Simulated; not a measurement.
# What PBE and HSE06 cost for MgSiO3

The system is a crystal of composition MgSiO3. A run at the HSE06 level (5 atoms, 4×4×4 k mesh) took 17 s, on 4 threads of an Arm Neoverse N1. Every run below took under a minute.

Cell: 5 atoms, space group Pm-3m, edges of 3.496 Å, angles of 90°, 8.54 Å³ per atom. Single points, computed with an electronic-structure code. Settings: no spin polarisation.

| Method | Basis | k mesh | Gap (eV) | Pressure (GPa) | Wall time | Hardware | Notes |
| --- | --- | --- | --- | --- | --- | --- | --- |
| PBE | PAW, 420 eV | 6×6×6 | 2.68 | – | 16 s | 4 threads, Arm Neoverse N1 | also optical spectra |
| r²SCAN | PAW, 500 eV | 6×6×6 | 3.55 | – | 22 s | 4 threads, Arm Neoverse N1 | also fields on a grid and optical spectra |
| HSE06 | PAW, 420 eV | 4×4×4 | 4.35 | −1.4 | 17 s | 4 threads, Arm Neoverse N1 | also forces, stress and bands on a path |
| HSE06 | PAW, 420 eV | 4×4×4 | 4.35 | −1.4 | 7.4 s | 1 × NVIDIA H100 + 2 threads, AMD EPYC 7R13 (Zen 3) | also forces, stress, bands on a path and fields on a grid |

No ratio to PBE is drawn for r²SCAN, HSE06 (CPU) or HSE06 (GPU), since the runs differ in hardware or settings.

The HSE06 (CPU) run was launched with `dft run input.yaml --threads 4 --pin off --max-ram 5529MiB --backend cpu --events-out ev --progress --plain --runs-dir out`.

Times are wall-clock times, each measured once on a host shared with other jobs, which makes it rough. Other jobs may have used the GPU too. The program was a development build of December 2026, and later builds may differ in speed. Gaps are read on the k mesh, which can miss the band edges. The results hold for the settings shown, and need not be converged.
